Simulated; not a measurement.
# Timings for CH5FS2Si: LDA, CCSD(T) and more

CH5FS2Si (SMILES CS[SiH](F)S) has 10 atoms, and is taken here as neutral and with spin multiplicity 1. A run at the CCSD(T)/def2-TZVPP level (258 basis functions) finished in 3.0 min, on 4 threads of an Arm Neoverse V2. Every run below took under five minutes.

Neighbour distances include: Si–S 2.10 to 2.13 Å, Si–F 1.60 Å, C–S 1.82 Å, S–H 1.35 Å. Single points, run with an electronic-structure code. Each run used 4 threads of an Arm Neoverse V2.

| Method | Basis | Energy (hartree) | Correlation energy (hartree) | HOMO–LUMO gap (eV) | Dipole (D) | Wall time | Notes |
| --- | --- | --- | --- | --- | --- | --- | --- |
| LDA | def2-TZVPP (258 functions) | −1222.13553 | – | 5.03 | – | 1.5 s |  |
| revPBE-D4 | def2-TZVPP (258 functions) | −1226.83005 | – | 5.20 | – | 2.5 s |  |
| B97M-V | def2-TZVPP (258 functions) | −1226.74974 | – | 5.77 | – | 11 s |  |
| r²SCAN-D4 | def2-TZVPP (258 functions) | −1226.91776 | – | 5.71 | 1.06 | 6.5 s | also forces |
| HSE06-D4 | def2-TZVPP (258 functions) | −1226.49548 | – | 6.52 | – | 4.3 s |  |
| LC-ωPBE | def2-TZVPP (258 functions) | −1226.66208 | – | 12.29 | – | 3.2 s |  |
| PBE0-D4 | def2-TZVPP (258 functions) | −1226.52388 | – | 7.30 | – | 4.1 s |  |
| B2PLYP | def2-TZVPP (258 functions) | −1226.59384 | – | – | – | 6.5 s | 17 frozen orbitals |
| MP2 | def2-QZVPP (474 functions) | −1225.45531 | −0.97640 | – | – | 24 s | 17 frozen orbitals |
| RPA@PBE | def2-TZVPP (258 functions) | −1225.85898 | −1.48553 | – | – | 6.0 s | 17 frozen orbitals |
| CCSD(T) | def2-TZVPP (258 functions) | −1225.43061 | −0.99013 | – | – | 3.0 min | 17 frozen orbitals |

With matching settings and hardware, B2PLYP/def2-TZVPP took about 4.3 times as long as LDA/def2-TZVPP, RPA@PBE/def2-TZVPP about 4.0 times and CCSD(T)/def2-TZVPP about 120 times. No ratio to LDA/def2-TZVPP is drawn for r²SCAN-D4/def2-TZVPP or MP2/def2-QZVPP, since the runs differ in settings.

The CCSD(T)/def2-TZVPP run was launched with `dft run in.yaml --threads 4 --pin off --events-out ev --progress --plain --max-ram 10444MiB`.

Each time is the wall time of a single run on a host shared with other jobs, which makes it rough. The times of the program are those of a development build of December 2026. Unless noted, its times include a search for a lower state from other starts. The results hold for the settings shown, and need not be converged.
